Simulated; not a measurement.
# What PBE and CCSD(T) cost for Cu3O3

Cu3O3 has 6 atoms, and is taken here as neutral and with spin multiplicity 2. A run at the CCSD(T)/def2-SVP level (135 basis functions) needed 65 s, on 4 threads of an Intel Xeon 6975P-C (Granite Rapids), building on an earlier run.

Neighbour distances: Cu–Cu 2.37 to 2.69 Å, Cu–O 1.75 to 1.98 Å, O–O 1.31 Å. Single points, computed with an electronic-structure code. Settings: unrestricted; no search from other starts; started from an earlier run. Each one ran with 4 threads of an Intel Xeon 6975P-C (Granite Rapids).

| Method | Basis | Energy (hartree) | Correlation energy (hartree) | Dipole (D) | Wall time | Notes |
| --- | --- | --- | --- | --- | --- | --- |
| PBE-D4 | def2-TZVP (228 functions) | −5146.35483 | – | 4.16 | 8.0 s | also forces |
| r²SCAN-D4 | def2-TZVP (228 functions) | −5147.14584 | – | – | 21 s |  |
| PBE0-D4 | def2-TZVP (228 functions) | −5146.28734 | – | – | 12 s |  |
| r²SCANh-D4 | def2-TZVP (228 functions) | −5147.04747 | – | – | 16 s |  |
| B2PLYP | def2-TZVP (228 functions) | −5146.21754 | – | – | 18 s | 30 frozen orbitals |
| CCSD(T) | def2-SVP (135 functions) | −5141.84071 | −1.47121 | – | 65 s | 30 frozen orbitals |

No ratio to PBE-D4/def2-TZVP is drawn for the higher levels, since the runs differ in settings. ⟨S²⟩ of the unrestricted determinant reaches 1.60, against 0.75 for a pure spin state. The T1 diagnostic reaches 0.061, so coupled cluster is less dependable here than usual.

The CCSD(T)/def2-SVP run was launched with `dft run in.yaml --threads 4 --pin off --events-out ev --progress --plain --max-ram 4787MiB`.

Each time is the wall time of a single run on a host shared with other jobs, which makes it rough. The program was a development build of December 2026, and later builds may differ in speed. The results hold for the settings shown, and need not be converged.
